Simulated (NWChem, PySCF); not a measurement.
# C2H4NP: results and run times by method

C2H4NP (SMILES N#CCP) has 8 atoms, and is taken here as neutral and with spin multiplicity 1.

Neighbour distances include: C–P 1.89 Å, C–N 1.14 Å, C–C 1.44 Å, P–H 1.40 Å. Single points with forces, run with NWChem 7.3.0.

| Method | Basis | Energy (hartree) | HOMO–LUMO gap (eV) | Dipole (D) | Wall time | Hardware | Notes |
| --- | --- | --- | --- | --- | --- | --- | --- |
| TPSS | 6-31G* (68 functions) | −474.71299 | 6.23 | 3.93 | 80 s | 1 thread, AMD EPYC 7571 |  |
| HF | def2-SVP (80 functions) | −473.02403 | – | – | 22 s | 1 thread, AMD EPYC 7571 |  |
| B3LYP | 6-31G* (72 functions) | −474.69003 | 7.64 | 3.98 | 17 s | 1 thread, AMD EPYC 9R45 (Zen 5) | Cartesian functions |
| PBE0 | 6-311+G** (120 functions) | −474.44377 | 7.51 | 4.20 | 79 s | 1 thread, AMD EPYC 7571 |  |

No ratio to TPSS/6-31G* is drawn for B3LYP/6-31G* or PBE0/6-311+G**, since the runs differ in hardware or settings.

Another geometry was used too. Neighbour distances include: C–P 1.95 Å, C–N 1.17 Å, C–C 1.45 Å, P–H 1.44 to 1.45 Å. Single point, run with PySCF 2.14.0. Settings: DZVP (68 functions), CCSD(T) (8 frozen orbitals). Result: energy −473.72314 hartree, correlation energy −0.56169 hartree.

The CCSD(T)/DZVP run was launched with `OMP_NUM_THREADS=1 python input.py`.

Each time is the wall time of a single run on a host shared with other jobs, which makes it rough. Results belong to these settings; their convergence is not shown here.
